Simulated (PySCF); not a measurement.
# C8H12 at 2 levels of theory: results, times and hardware

C8H12 (SMILES C#CC1CCCCC1) has 20 atoms, and is taken here as neutral and with spin multiplicity 1. An NMR calculation at the PBE0/pcSseg-1 level (196 basis functions) needed 40 s in PySCF, on 1 thread of an AMD EPYC 7R43 (Zen 3).

Neighbour distances: C–C 1.20 to 1.53 Å, C–H 1.05 to 1.10 Å. NMR calculation, run with PySCF 2.14.0 (with in-house routines). Settings: pcSseg-1 (196 functions); density fitting; continuum solvent, chloroform. PBE0 took 40 s on 1 thread of an AMD EPYC 7R43 (Zen 3). Result: mean C shielding 141.4 ppm, mean H shielding 30.07 ppm, HOMO–LUMO gap 9.03 eV.

Another geometry was used too. Neighbour distances: C–C 1.20 to 1.54 Å, C–H 1.05 to 1.10 Å. Single point, run with PySCF 2.14.0 (with in-house routines). Settings: pcSseg-1 (196 functions); density fitting. PBE took 28 s on 1 thread of an Arm Neoverse V2. Result: energy −311.53621 hartree, HOMO–LUMO gap 6.46 eV, dipole 0.88 D.

Each time is the wall time of a single run on a host shared with other jobs, which makes it rough. The results hold for the settings shown, and need not be converged.
